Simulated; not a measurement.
# BSiNH3BrCl: results and run times by method

BSiNH3BrCl (SMILES BBr.[NH+]#[Si]Cl) has 8 atoms, and is taken here with a charge of +1 and with spin multiplicity 1. A run at the r²SCAN-D4/def2-SVP level (111 basis functions) took 1.1 s, on 2 threads of an Intel Xeon 6975P-C (Granite Rapids). Every run below took under ten seconds.

Neighbour distances include: B–Br 1.83 Å, Si–Cl 1.90 Å, Si–N 1.58 Å, N–H 1.01 Å. No bond of normal length joins BH2Br and SiNHCl, which come within 3.09 Å. Single points, computed with an electronic-structure code. Each run used 2 threads of an Intel Xeon 6975P-C (Granite Rapids).
- r²SCAN-D4 (def2-SVP, 111 functions; no search from other starts): 1.1 s; energy −3404.18849 hartree, HOMO–LUMO gap 0.26 eV
- HF (STO-3G, 49 functions): 0.16 s; energy −3364.39724 hartree

No ratio is drawn from the two times, since the runs differ in settings.

The r²SCAN-D4/def2-SVP run was launched with `dft run input.yaml --threads 2 --pin off --max-ram 4350MiB --events-out events.jsonl --progress --plain --runs-dir runs`.

Each time is the wall time of a single run on a shared host, where other jobs can slow it. The program was a development build of December 2026, and later builds may differ in speed. Unless noted, its times include a search for a lower state from other starts. Results belong to these settings; their convergence is not shown here.
